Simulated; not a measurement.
How long does PBE0 take for GaBSiNH6?

GaBSiNH6 has 10 atoms, and is taken here with a charge of +1 and with spin multiplicity 3, which need not be its ground state. A run at the PBE0/def2-TZVPD level (225 basis functions) finished in 48 s, on 2 threads of an Arm Neoverse V2. Every run below took under a minute.

Neighbour distances include: Si–N 1.80 Å, B–N 1.41 Å, Si–H 1.49 to 1.54 Å, N–H 1.03 Å. No bond of normal length joins BSiNH6 and Ga, which come within 2.22 Å. Single point, run with an electronic-structure code. Settings: def2-TZVPD (225 functions); unrestricted. PBE0 took 48 s on 2 threads of an Arm Neoverse V2. Result: energy −2296.75883 hartree.

Another geometry was used too. Neighbour distances include: Si–N 1.81 Å, B–N 1.43 Å, Si–H 1.46 to 1.48 Å, N–H 1.02 Å. No bond of normal length joins BSiNH6 and Ga, which come within 2.46 Å. Single point, computed with an electronic-structure code. Settings: def2-SVP (108 functions); unrestricted; no search from other starts. r²SCAN-D4 took 8.1 s on 2 threads of an Arm Neoverse V2. Result: energy −2296.71256 hartree.

The PBE0/def2-TZVPD run was launched with:
    dft run input.yaml --threads 2 --pin off --max-ram 4350MiB --events-out events.jsonl --progress --plain --runs-dir runs

Times are wall-clock times, each measured once on a host shared with other jobs, which makes it rough. The program was a development build of December 2026, and later builds may differ in speed. Unless noted, its times include a search for a lower state from other starts. Results belong to these settings; their convergence is not shown here.
